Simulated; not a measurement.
# Timings for MgBe5: PBE and r²SCAN

The system is a crystal of composition MgBe5. A run at the r²SCAN level (6 atoms, 12×12×10 k mesh) needed 24 s, on 1 thread of an Intel Xeon Platinum 8488C (Sapphire Rapids). Every run below took under a minute.

Cell: 6 atoms, space group P6/mmm, edges of 4.428, 4.428 and 3.564 Å, angles of 90°, 90° and 120°, 10.09 Å³ per atom. Single points with forces and stress, run with an electronic-structure code. Settings: no spin polarisation.
- PBE (plane waves to 420 eV with PAW; 7×7×8 mesh): 1.1 s on 2 threads of an Intel Xeon Platinum 8488C (Sapphire Rapids); no gap, pressure 0.0 GPa
- r²SCAN (plane waves to 500 eV with PAW; 12×12×10 mesh; also DOS, populations and fields on a grid): 24 s on 1 thread of an Intel Xeon Platinum 8488C (Sapphire Rapids); no gap, pressure −0.1 GPa

No cost ratio is given, since the runs differ in hardware and settings.

The r²SCAN run was launched with `dft run input.yaml --threads 1 --pin off --max-ram 2048MiB --backend cpu --events-out ev --progress --plain --runs-dir out`.

Times are wall-clock times, each measured once on a shared host, where other jobs can slow it. The times of the program are those of a development build of December 2026. Results belong to these settings; their convergence is not shown here.
